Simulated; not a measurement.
# How long does CCSD(T) take for C2H2OS?

C2H2OS has 6 atoms, and is taken here as neutral and with spin multiplicity 1. A run at the CCSD(T)/def2-TZVPP level (163 basis functions) finished in 35 s, on 2 threads of an Arm Neoverse V1.

Neighbour distances include: C–S 1.75 Å, C–O 1.28 to 1.47 Å, C–C 1.50 Å, S–H 1.35 Å. Single points, computed with an electronic-structure code. Settings: def2-TZVPP (163 functions). Hardware for each run: 2 threads of an Arm Neoverse V1.

| Method | Energy (hartree) | Correlation energy (hartree) | HOMO–LUMO gap (eV) | Wall time | Notes |
| --- | --- | --- | --- | --- | --- |
| PBE-D4 | −550.43145 | – | – | 1.6 s |  |
| r²SCAN-D4 | −550.65971 | – | – | 3.9 s |  |
| B3LYP-D4 | −550.79196 | – | – | 2.4 s |  |
| PBE0-D4 | −550.46013 | – | 5.45 | 2.4 s |  |
| ωB97M-V | −550.70328 | – | – | 7.5 s |  |
| CCSD(T) | −549.99995 | −0.76754 | – | 35 s | 8 frozen orbitals |

With matching settings and hardware, r²SCAN-D4 took about 2.4 times as long as PBE-D4, ωB97M-V about 4.6 times and CCSD(T) about 21 times.

The CCSD(T) run was launched with `dft run in.yaml --threads 2 --pin off --events-out ev --progress --plain --max-ram 4352MiB`.

Times are wall-clock times, each measured once on a shared host, where other jobs can slow it. The times of the program are those of a development build of December 2026. Unless noted, its times include a search for a lower state from other starts. Results belong to these settings; their convergence is not shown here.
